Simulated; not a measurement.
How long does r²SCAN take for AlSiNH5ClF?

AlSiNH5ClF has 10 atoms, and is taken here with a charge of +1 and with spin multiplicity 1. A run at the r²SCAN-D4/def2-SVP level (107 basis functions) took 1.7 s, on 2 threads of an Intel Xeon 6975P-C (Granite Rapids).

Neighbour distances include: Si–Cl 2.37 Å, Al–Cl 2.07 Å, Al–F 1.63 Å, Si–N 1.68 Å. Single points, computed with an electronic-structure code. Each one ran with 2 threads of an Intel Xeon 6975P-C (Granite Rapids).

Method     Basis                     Energy (hartree)  HOMO–LUMO gap (eV)  Wall time  Notes
r²SCAN-D4  def2-SVP (107 functions)  −1149.00849       5.44                1.7 s      no search from other starts
HF         STO-3G (42 functions)     −1133.88084       –                   0.24 s

No ratio is drawn from the two times, since the runs differ in settings.

The r²SCAN-D4/def2-SVP run was launched with:
    dft run input.yaml --threads 2 --pin off --max-ram 4350MiB --events-out events.jsonl --progress --plain --runs-dir runs

Times are wall-clock times, each measured once on a shared host, where other jobs can slow it. The program was a development build of December 2026, and later builds may differ in speed. Unless noted, its times include a search for a lower state from other starts. The results hold for the settings shown, and need not be converged.
